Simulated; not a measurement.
# What HF and r²SCAN cost for CuZnNO

CuZnNO (SMILES [Cu][Zn-]1[N]=[O+]1) has 4 atoms, and is taken here as neutral and with spin multiplicity 1. A run at the r²SCAN-D4/def2-SVP level (90 basis functions) finished in 2.2 s, on 2 threads of an Arm Neoverse V2. Every run below took under ten seconds.

Neighbour distances: Cu–Zn 2.19 Å, Zn–O 2.28 Å, Zn–N 2.01 Å, N–O 1.24 Å. Single points, computed with an electronic-structure code. Each run used 2 threads of an Arm Neoverse V2.

| Method | Basis | Energy (hartree) | Wall time | Notes |
| --- | --- | --- | --- | --- |
| r²SCAN-D4 | def2-SVP (90 functions) | −3549.09064 | 2.2 s | no search from other starts |
| HF | STO-3G (46 functions) | −3505.06582 | 4.5 s |  |

No cost ratio is given, since the runs differ in settings.

The r²SCAN-D4/def2-SVP run was launched with `dft run input.yaml --threads 2 --pin off --max-ram 4350MiB --events-out events.jsonl --progress --plain --runs-dir runs`.

Each time is the wall time of a single run on a shared host, where other jobs can slow it. The times of the program are those of a development build of December 2026. Unless noted, its times include a search for a lower state from other starts. Results belong to these settings; their convergence is not shown here.
